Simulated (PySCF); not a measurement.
# ReB4H16 at 4 levels of theory: results, times and hardware

ReB4H16 has 21 atoms, and is taken here with a charge of +1 and with spin multiplicity 3, which need not be its ground state. A run at the M06-L level (168 basis functions) finished in 31 s in PySCF, on 4 threads of an Intel Xeon 6975P-C (Granite Rapids), building on an earlier run.

Neighbour distances: Re–B 2.13 to 2.31 Å, Re–H 1.82 to 2.04 Å, B–H 1.20 to 1.32 Å. Single points with forces, computed with PySCF 2.14.0. Settings: Re def2-SVP with ECP60, B def2-SVP, H def2-SVP (168 functions); unrestricted; density fitting; started from an earlier run. Hardware for each run: 4 threads of an Intel Xeon 6975P-C (Granite Rapids).
- BLYP: 18 s; energy −186.59903 hartree
- BP86: 20 s; energy −186.87566 hartree
- M06-L: 31 s; energy −186.81546 hartree
- HF: 4.1 s; energy −184.87992 hartree

No ratio to BLYP is drawn for M06-L, because of a start from an earlier run.

The M06-L run was launched with `OMP_NUM_THREADS=4 python run.py`.

Each time is the wall time of a single run on a host shared with other jobs, which makes it rough. Results belong to these settings; their convergence is not shown here.
